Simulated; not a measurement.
# What r²SCAN and CCSD(T) cost for C2H8AlFGe

C2H8AlFGe (SMILES [CH3][Al-]1([GeH3])[CH2][F+]1) has 13 atoms, and is taken here as neutral and with spin multiplicity 1. A run at the CCSD(T)/def2-SVP level (132 basis functions) took 23 s, on 2 threads of an Intel Xeon Platinum 8375C (Ice Lake). Every run below took under a minute.

Neighbour distances include: Al–Ge 2.48 Å, Al–F 2.02 Å, Al–C 1.96 to 1.97 Å, C–F 1.53 Å. Single points, run with an electronic-structure code. Each one ran with 2 threads of an Intel Xeon Platinum 8375C (Ice Lake).

| Method | Basis | Energy (hartree) | Correlation energy (hartree) | Wall time | Notes |
| --- | --- | --- | --- | --- | --- |
| MP2 | def2-TZVPP (295 functions) | −2498.12785 | −0.94480 | 9.3 s | 17 frozen orbitals |
| CCSD(T) | def2-SVP (132 functions) | −2497.46663 | −0.84560 | 23 s | 17 frozen orbitals |

No ratio is drawn from the two times, since the runs differ in settings.

Another geometry was used too. Neighbour distances include: Al–Ge 2.43 Å, Al–F 1.93 Å, Al–C 1.98 to 2.00 Å, C–F 1.51 Å. Single point, run with an electronic-structure code. Settings: def2-SVP (132 functions); no search from other starts. r²SCAN-D4 took 2.1 s on 2 threads of an Intel Xeon Platinum 8375C (Ice Lake). Result: energy −2499.68425 hartree, HOMO–LUMO gap 5.34 eV.

The CCSD(T)/def2-SVP run was launched with `dft run input.yaml --threads 2 --pin off --max-ram 5220MiB --events-out events.jsonl --progress --plain --runs-dir runs`.

Times are wall-clock times, each measured once on a shared host, where other jobs can slow it. The times of the program are those of a development build of December 2026. Unless noted, its times include a search for a lower state from other starts. The results hold for the settings shown, and need not be converged.
